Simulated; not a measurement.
# The cost of calculations on BNH4F

BNH4F has 7 atoms, and is taken here as neutral and with spin multiplicity 2. A geometry optimisation at the B3LYP-D4/def2-SVP level (62 basis functions) needed 23 s, on 1 thread of an Arm Neoverse V1. Every run below took under a minute.

Neighbour distances at the start: B–F 1.32 Å, N–H 1.04 Å, B–H 1.20 to 1.21 Å. No bond of normal length joins BH2F and NH2, which come within 2.26 Å. Geometry optimisation, computed with an electronic-structure code. Settings: def2-SVP (62 functions); unrestricted. B3LYP-D4 took 23 s on 1 thread of an Arm Neoverse V1. Result: energy −181.66712 hartree, dipole 1.57 D.

Neighbour distances at the start: B–F 1.33 Å, N–H 1.04 Å, B–H 1.21 Å. No bond of normal length joins BH2F and NH2, which come within 2.49 Å. Geometry optimisation, run with an electronic-structure code. Settings: def2-SVP (62 functions); unrestricted. r²SCAN-D4 took 17 s on 2 threads of an Intel Xeon 6975P-C (Granite Rapids). Result: energy −181.63162 hartree, dipole 3.25 D.

The B3LYP-D4 run was launched with `dft run input.yaml --threads 1 --pin off --max-ram 2048MiB --backend cpu --events-out ev --progress --plain --runs-dir out`.

Times are wall-clock times, each measured once on a host shared with other jobs, which makes it rough. The times of the program are those of a development build of December 2026. Unless noted, its times include a search for a lower state from other starts. Results belong to these settings; their convergence is not shown here.
